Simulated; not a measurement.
# The cost of calculations on Mg2BeS5

The system is a crystal of composition Mg2BeS5. A run at the r²SCAN level (8 atoms, 10×10×10 k mesh) needed 28 s, on 1 thread of an Intel Xeon 6975P-C (Granite Rapids). Every run below took under a minute.

Starting cell: 8 atoms, space group I4/mmm, edges of 10.863 Å, angles of 159.9°, 159.9° and 28.6°, 19.00 Å³ per atom. Relaxation of cell and atoms, run with an electronic-structure code. Settings: plane waves to 420 eV with PAW; a 6×6×6 k mesh; no spin polarisation. PBE took 56 s on 1 thread of an Intel Xeon 6975P-C (Granite Rapids). Result: relaxed volume 18.17 Å³/atom, no gap.

Another cell: 8 atoms, space group I4/mmm, edges of 6.626 Å, angles of 136.5°, 136.5° and 63.2°, 17.00 Å³ per atom. Single point with forces and stress, computed with an electronic-structure code. Settings: plane waves to 500 eV with PAW; a 10×10×10 k mesh; no spin polarisation. r²SCAN took 28 s on 1 thread of an Intel Xeon 6975P-C (Granite Rapids). Result: no gap, pressure −0.7 GPa, largest force 0.092 eV/Å.

The r²SCAN run was launched with `dft run input.yaml --threads 1 --pin off --max-ram 2560MiB --backend cpu --events-out ev --progress --plain --runs-dir out`.

Each time is the wall time of a single run on a shared host, where other jobs can slow it. The program was a development build of December 2026, and later builds may differ in speed. The results hold for the settings shown, and need not be converged.
